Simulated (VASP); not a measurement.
How long does r²SCAN take for LiMg?

The system is a crystal of composition LiMg. A relaxation of cell and atoms at the r²SCAN level (2 atoms, 14×14×10 k mesh) needed 39 min in VASP, with 1 MPI rank on an Intel Xeon (Emerald Rapids).

Starting cell: 2 atoms, space group Cmmm, edges of 3.014, 3.014 and 4.886 Å, angles of 90°, 90° and 110.4°, 20.79 Å³ per atom. Relaxations of cell and atoms, computed with VASP 6.6.1. Settings: a 14×14×10 k mesh; no spin polarisation.

Method  Basis                    Relaxed volume (Å³/atom)  Gap (eV)  Wall time  Hardware
LDA     PAW (Li_sv, Mg), 750 eV  19.62                     none      5.0 min    1 MPI rank, Intel Xeon
r²SCAN  PAW (Li_sv, Mg), 830 eV  20.95                     none      39 min     1 MPI rank, Intel Xeon (Emerald Rapids)

No cost ratio is given, since the runs differ in hardware and settings. The time of r²SCAN includes a first relaxation with PBE, which took 85 s.

Each step of the r²SCAN run was launched with:
    mpirun -np 1 vasp_std > vasp.out

Each time is the wall time of a single run on a host shared with other jobs, which makes it rough. Results belong to these settings; their convergence is not shown here.
